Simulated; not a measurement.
# Timings for Ti2ReB2: PBE and r²SCAN

The system is a crystal of composition Ti2ReB2. A relaxation of cell and atoms at the r²SCAN level (10 atoms, 6×6×12 k mesh) finished in 5.3 min, on 1 thread of an Arm Neoverse V1. Every run below took under ten minutes.

Starting cell: 10 atoms, space group P4/mbm, edges of 5.949, 5.949 and 3.178 Å, angles of 90°, 11.25 Å³ per atom. Relaxations of cell and atoms, run with an electronic-structure code. Settings: a 6×6×12 k mesh; no spin polarisation. Hardware for each run: 1 thread of an Arm Neoverse V1.

| Method | Basis | Relaxed volume (Å³/atom) | Gap (eV) | Wall time |
| --- | --- | --- | --- | --- |
| PBE | PAW, 420 eV | 11.21 | none | 2.1 min |
| r²SCAN | PAW, 500 eV | 11.12 | none | 5.3 min |

No cost ratio is given, since the runs differ in settings.

The r²SCAN run was launched with `dft run input.yaml --threads 1 --pin off --max-ram 2560MiB --backend cpu --events-out ev --progress --plain --runs-dir out`.

Each time is the wall time of a single run on a shared host, where other jobs can slow it. The times of the program are those of a development build of December 2026. The results hold for the settings shown, and need not be converged.
